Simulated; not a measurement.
# C3H6B2O3: results and run times by method

C3H6B2O3 (SMILES BC1(B)COC(=O)O1) has 14 atoms, and is taken here as neutral and with spin multiplicity 1. A run at the CCSD(T)/def2-SVP level (142 basis functions) finished in 90 s, on 2 threads of an Intel Xeon at 2.5 GHz (Skylake/Cascade Lake). Every run below took under five minutes.

Neighbour distances include: C–O 1.19 to 1.46 Å, C–C 1.58 Å, B–C 1.56 to 1.57 Å, C–H 1.10 to 1.11 Å. Single points, run with an electronic-structure code. Hardware for each run: 2 threads of an Intel Xeon at 2.5 GHz (Skylake/Cascade Lake).
- MP2 (def2-TZVPP, 332 functions; 8 frozen orbitals): 34 s; energy −392.53287 hartree, correlation energy −1.35813 hartree
- CCSD(T) (def2-SVP, 142 functions; 8 frozen orbitals): 90 s; energy −391.89529 hartree, correlation energy −1.17945 hartree

No ratio is drawn from the two times, since the runs differ in settings.

Another geometry was used too. Neighbour distances include: C–O 1.19 to 1.45 Å, C–C 1.56 Å, B–C 1.58 Å, C–H 1.09 to 1.10 Å. Single point, computed with an electronic-structure code. Settings: def2-SVP (142 functions); no search from other starts. r²SCAN-D4 took 5.7 s on 2 threads of an Intel Xeon at 2.5 GHz (Skylake/Cascade Lake). Result: energy −392.73663 hartree, HOMO–LUMO gap 3.08 eV.

The CCSD(T)/def2-SVP run was launched with `dft run input.yaml --threads 2 --pin off --max-ram 5220MiB --events-out events.jsonl --progress --plain --runs-dir runs`.

Times are wall-clock times, each measured once on a host shared with other jobs, which makes it rough. The times of the program are those of a development build of December 2026. Unless noted, its times include a search for a lower state from other starts. The results hold for the settings shown, and need not be converged.
